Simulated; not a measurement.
# Ba3CaTe4: results and run times by method

The system is a crystal of composition Ba3CaTe4. A run at the r²SCAN level (8 atoms, 4×4×4 k mesh) finished in 21 s, on 2 threads of an Arm Neoverse V2. Every run below took under a minute.

Cell: 8 atoms, space group Pm-3m, edges of 6.927 Å, angles of 90°, 41.55 Å³ per atom. Single points with forces, stress and bands on a path, computed with an electronic-structure code. Settings: a 4×4×4 k mesh; no spin polarisation. Hardware for each run: 2 threads of an Arm Neoverse V2.

| Method | Basis | Gap (eV) | Pressure (GPa) | Wall time |
| --- | --- | --- | --- | --- |
| PBE | PAW, 420 eV | 1.64 | 0.1 | 8.9 s |
| r²SCAN | PAW, 500 eV | 2.00 | 0.0 | 21 s |

No cost ratio is given, since the runs differ in settings.

The r²SCAN run was launched with `dft run input.yaml --threads 2 --pin off --max-ram 3686MiB --backend cpu --events-out ev --progress --plain --runs-dir out`.

Each time is the wall time of a single run on a host shared with other jobs, which makes it rough. The program was a development build of December 2026, and later builds may differ in speed. Gaps are read on the k mesh, which can miss the band edges. The results hold for the settings shown, and need not be converged.
